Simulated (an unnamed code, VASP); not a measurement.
# LiVO2F2: results and run times by method

The system is a periodic cell of composition LiVO2F2. A run at the r²SCAN level (24 atoms, 4×4×3 k mesh) needed 2.2 min in the unnamed code, on 1 thread of an Intel Xeon Platinum 8488C (Sapphire Rapids).

Cell: 24 atoms, space group P2, edges of 5.966, 5.959 and 8.291 Å, angles of 90°, 90.4° and 90°, 12.28 Å³ per atom. Single points with forces, stress, populations and field gradients, run with the unnamed code. Settings: a 4×4×3 k mesh; no spin polarisation. Each one ran with 1 thread of an Intel Xeon Platinum 8488C (Sapphire Rapids).

| Method | Basis | Gap (eV) | Pressure (GPa) | Largest force (eV/Å) | Wall time |
| --- | --- | --- | --- | --- | --- |
| PBE | PAW, 420 eV | 1.70 | −3.0 | 0.898 | 78 s |
| r²SCAN | PAW, 500 eV | 1.93 | −7.2 | 1.542 | 2.2 min |

No cost ratio is given, since the runs differ in settings. The forces show that the atoms are well away from equilibrium.

The cell is the same as above. Single point with forces, stress and field gradients, run with VASP 6.6.1. Settings: plane waves to 720 eV with PAW (F, Li_sv, O, V_sv); a 4×4×3 k mesh; no spin polarisation; r²SCAN on one NVIDIA H100 GPU and 4 MPI ranks on an AMD EPYC 7R13 (Zen 3). Result: gap 1.93 eV, pressure −6.8 GPa, largest force 1.024 eV/Å.

The forces show that the atoms are well away from equilibrium.

The r²SCAN (unnamed code) run was launched with `dft run input.yaml --threads 1 --pin off --max-ram 2560MiB --backend cpu --events-out ev --progress --plain --runs-dir out`.

Times are wall-clock times, each measured once on a shared host, where other jobs can slow it. The times of the unnamed code are those of a development build of December 2026. Gaps are read on the k mesh, which can miss the band edges. The results hold for the settings shown, and need not be converged.
